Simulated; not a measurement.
# How long does PBE-QIDH take for C3H3ClO?

C3H3ClO (SMILES C=CC(=O)Cl) has 8 atoms, and is taken here as neutral and with spin multiplicity 3, which need not be its ground state. A run at the PBE-QIDH/pcseg-2 level (196 basis functions) took 14 s, on 4 threads of an Arm Neoverse V1. Every run below took under a minute.

Neighbour distances: C–Cl 1.77 Å, C–O 1.19 Å, C–C 1.33 to 1.46 Å, C–H 1.08 Å. Single point, run with an electronic-structure code. Settings: def2-SVP (89 functions); unrestricted; no search from other starts. r²SCAN-D4 took 2.0 s on 2 threads of an Intel Xeon 6975P-C (Granite Rapids). Result: energy −650.97452 hartree.

Another geometry was used too. Neighbour distances: C–Cl 1.78 Å, C–O 1.18 Å, C–C 1.33 to 1.47 Å, C–H 1.08 Å. Single point, run with an electronic-structure code. Settings: pcseg-2 (196 functions); unrestricted. PBE-QIDH (9 frozen orbitals) took 14 s on 4 threads of an Arm Neoverse V1. Result: energy −650.97689 hartree.

The PBE-QIDH/pcseg-2 run was launched with `dft run in.yaml --threads 4 --pin off --events-out ev --progress --plain --max-ram 10444MiB`.

Each time is the wall time of a single run on a host shared with other jobs, which makes it rough. The program was a development build of December 2026, and later builds may differ in speed. Unless noted, its times include a search for a lower state from other starts. The results hold for the settings shown, and need not be converged.
